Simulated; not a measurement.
Timings for BGeHF: PBE, CCSDT(Q) and more

BGeHF has 4 atoms, and is taken here with a charge of +1 and with spin multiplicity 1. A run at the CCSDT(Q)/cc-pVDZ level (60 basis functions) needed 3.0 min, on 1 thread of an Intel Xeon. Every run below took under five minutes.

Neighbour distances: B–Ge 1.93 Å, B–F 1.30 Å, Ge–H 1.86 Å, B–H 1.37 Å. Single points, computed with an electronic-structure code. Settings: cc-pVDZ (60 functions). Each run used 1 thread of an Intel Xeon.

Method         Energy (hartree)  Correlation energy (hartree)  Wall time  Notes
LDA            −2197.84972       –                             1.2 s      unrestricted
PBE            −2201.48955       –                             2.9 s      unrestricted
r²SCAN         −2201.86012       –                             9.0 s      unrestricted; also forces
HF             −2199.73618       –                             3.8 s      unrestricted
B3LYP          −2201.98757       –                             2.5 s      unrestricted
BHLYP          −2201.87003       –                             3.3 s      unrestricted
PBE0           −2201.54161       –                             3.6 s      unrestricted; also forces
B2PLYP         −2201.42195       –                             5.5 s      16 frozen orbitals; unrestricted
MP2            −2217.26248       −0.32269                      1.2 s      16 frozen orbitals; scalar-relativistic
RPA@PBE        −2200.23304       −0.53655                      4.1 s      16 frozen orbitals; unrestricted
MRCISD+Q(8,8)  −2200.09401       –                             45 s       frozen core
CCSD(T)        −2200.09475       −0.35987                      4.4 s      16 frozen orbitals; also forces
CCSDT(Q)       −2200.09656       −0.36038                      3.0 min    16 frozen orbitals; unrestricted

No ratio to PBE is drawn for the higher levels, because of different settings or searches for a lower state. ⟨S²⟩ of the unrestricted determinant reaches 0.30, against 0.00 for a pure spin state. The T1 diagnostic reaches 0.070, so coupled cluster is less dependable here than usual.

The CCSDT(Q) run was launched with:
    dft run in.yaml --threads 1 --pin off --events-out ev --progress --plain --max-ram 2393MiB

Each time is the wall time of a single run on a shared host, where other jobs can slow it. The times of the program are those of a development build of December 2026. Unless noted, its times include a search for a lower state from other starts. The results hold for the settings shown, and need not be converged.
